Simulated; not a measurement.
# How long does PBE0 take for In2H4Cl2?

In2H4Cl2 has 8 atoms, and is taken here as neutral and with spin multiplicity 3, which need not be its ground state. A run at the PBE0-D4/def2-TZVP level (198 basis functions) finished in 50 s, on 4 threads of an Arm Neoverse N1.

Neighbour distances: In–Cl 2.58 Å, In–H 1.71 Å. Single points, run with an electronic-structure code. Settings: def2-TZVP (198 functions); unrestricted; no search from other starts; core potential. Hardware for each run: 4 threads of an Arm Neoverse N1.

| Method | Energy (hartree) | Wall time | Notes |
| --- | --- | --- | --- |
| PBE-D4 | −1302.63967 | 8.0 s | started from an earlier run |
| r²SCAN-D4 | −1303.09035 | 21 s | started from an earlier run |
| PBE0-D4 | −1302.69111 | 50 s |  |

No ratio to PBE-D4 is drawn for r²SCAN-D4 or PBE0-D4, because of different settings or a start from an earlier run.

The PBE0-D4 run was launched with `dft run in.yaml --threads 4 --pin off --events-out ev --progress --plain --max-ram 3916MiB`.

Each time is the wall time of a single run on a shared host, where other jobs can slow it. The times of the program are those of a development build of December 2026. The results hold for the settings shown, and need not be converged.
